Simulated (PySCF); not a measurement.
# How long does PBE0 take for C6H22N4Si2?

C6H22N4Si2 has 34 atoms, and is taken here as neutral and with spin multiplicity 1. An NMR calculation at the PBE0/pcSseg-1 level (328 basis functions) needed 58 s in PySCF, on 2 threads of an AMD EPYC 9R45 (Zen 5).

Neighbour distances include: Si–N 1.73 to 1.74 Å, C–N 1.44 Å, Si–H 1.50 Å, N–H 1.01 Å. NMR calculations, run with PySCF 2.14.0 (with in-house routines). Settings: pcSseg-1 (328 functions); density fitting. Each one ran with 2 threads of an AMD EPYC 9R45 (Zen 5).
- KT2: 66 s; mean C shielding 143.4 ppm, mean H shielding 28.40 ppm, HOMO–LUMO gap 4.47 eV
- PBE0 (also fields on a grid): 58 s; mean C shielding 146.1 ppm, mean H shielding 28.64 ppm, HOMO–LUMO gap 6.70 eV

No ratio is drawn from the two times, since the runs differ in settings.

Each time is the wall time of a single run on a host shared with other jobs, which makes it rough. Results belong to these settings; their convergence is not shown here.
